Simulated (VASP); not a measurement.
What PBEsol and r²SCAN cost for HfCl3

The system is a periodic cell of composition HfCl3. A run at the r²SCAN level (4 atoms, 1×1×1 k mesh) finished in 42 min in VASP, with 1 MPI rank on a virtual AMD Turin.

Cell: 4 atoms, edges of 15.000, 15.500 and 16.000 Å, angles of 90°. Single point with forces, stress and populations, run with VASP 6.6.1. Settings: plane waves to 400 eV with PAW (Cl, Hf_pv); a 1×1×1 k mesh; spin-polarised; symmetry off. PBEsol took 8.8 min with 1 MPI rank on an Intel Xeon Platinum 8375C (Ice Lake). Result: gap 1.63 eV, largest force 0.071 eV/Å, net moment 1.00 μB.

Cell: 4 atoms, edges of 15.000, 15.500 and 16.000 Å, angles of 90°. Its atoms' positions may differ from those above. Single point with forces, stress and populations, computed with VASP 6.6.1. Settings: plane waves to 440 eV with PAW (Cl, Hf_pv); a 1×1×1 k mesh; spin-polarised; symmetry off. r²SCAN took 42 min with 1 MPI rank on a virtual AMD Turin. Result: gap 2.51 eV, largest force 0.123 eV/Å, net moment 1.00 μB.

The time of r²SCAN includes a first step with PBE, which took 13 min. A busy host probably lengthened the run of r²SCAN.

Each step of the r²SCAN run was launched with:
    mpirun -np 1 vasp_gam > vasp.out

Times are wall-clock times, each measured once on a shared host, where other jobs can slow it. Gaps lie between the cell's highest filled and lowest empty level on the k mesh. Results belong to these settings; their convergence is not shown here.
